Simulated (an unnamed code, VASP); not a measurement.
# C2H3S2O: results and run times by method

The system is a periodic cell of composition C2H3S2O. A relaxation of cell and atoms at the r²SCAN-D3(BJ) level (32 atoms, 4×4×2 k mesh) finished in 3.4 min in the unnamed code, on 8 threads of an Arm Neoverse V1.

Starting cell: 32 atoms, space group P-1, edges of 5.303, 8.712 and 9.928 Å, angles of 109.8°, 91.6° and 102°, 13.12 Å³ per atom. Relaxation of cell and atoms, computed with the unnamed code. Settings: plane waves to 500 eV with PAW; a 4×4×2 k mesh; no spin polarisation. r²SCAN-D3(BJ) took 3.4 min on 8 threads of an Arm Neoverse V1. Result: relaxed volume 12.74 Å³/atom, gap 3.71 eV.

The cell is the same as at the start above. Single point with forces and stress, run with VASP 6.6.1. Settings: plane waves to 520 eV with PAW (C, H, O, S); a 4×4×2 k mesh; no spin polarisation; PBE-D3(BJ) with 1 MPI rank on an Intel Xeon Platinum 8488C (Sapphire Rapids). Result: gap 3.38 eV, pressure −0.1 GPa, largest force 0.593 eV/Å.

The forces show that the atoms are well away from equilibrium. A busy host probably lengthened the run of PBE-D3(BJ).

The r²SCAN-D3(BJ) run was launched with `dft run input.yaml --threads 8 --pin off --max-ram 16384MiB --backend cpu --events-out ev --progress --plain --runs-dir out`.

Each time is the wall time of a single run on a shared host, where other jobs can slow it. The times of the unnamed code are those of a development build of December 2026. Gaps are read on the k mesh, which can miss the band edges. Results belong to these settings; their convergence is not shown here.
